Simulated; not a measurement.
# C5H7ClOS at 3 levels of theory: results, times and hardware

C5H7ClOS (SMILES CC(C)SC(Cl)=C=O) has 15 atoms, and is taken here as neutral and with spin multiplicity 1. A run at the CCSD(T)/def2-SVP level (155 basis functions) finished in 52 s, on 4 threads of an Arm Neoverse V1. Every run below took under a minute.

Neighbour distances include: C–Cl 1.77 Å, C–S 1.74 to 1.86 Å, C–O 1.16 Å, C–C 1.33 to 1.53 Å. Single points, computed with an electronic-structure code. Hardware for each run: 4 threads of an Arm Neoverse V1.

| Method | Basis | Energy (hartree) | Correlation energy (hartree) | Wall time | Notes |
| --- | --- | --- | --- | --- | --- |
| MP2 | def2-TZVPP (368 functions) | −1126.81071 | −1.42399 | 16 s | 16 frozen orbitals |
| CCSD(T) | def2-SVP (155 functions) | −1126.02378 | −1.24241 | 52 s | 16 frozen orbitals |

No cost ratio is given, since the runs differ in settings.

Another geometry was used too. Neighbour distances include: C–Cl 1.75 Å, C–S 1.76 to 1.86 Å, C–O 1.16 Å, C–C 1.30 to 1.52 Å. Single point, run with an electronic-structure code. Settings: def2-SVP (155 functions); no search from other starts. r²SCAN-D4 took 2.7 s on 4 threads of an Arm Neoverse V1. Result: energy −1127.64714 hartree.

The CCSD(T)/def2-SVP run was launched with `dft run input.yaml --threads 4 --pin off --max-ram 7830MiB --events-out events.jsonl --progress --plain --runs-dir runs`.

Times are wall-clock times, each measured once on a host shared with other jobs, which makes it rough. The program was a development build of December 2026, and later builds may differ in speed. Unless noted, its times include a search for a lower state from other starts. Results belong to these settings; their convergence is not shown here.
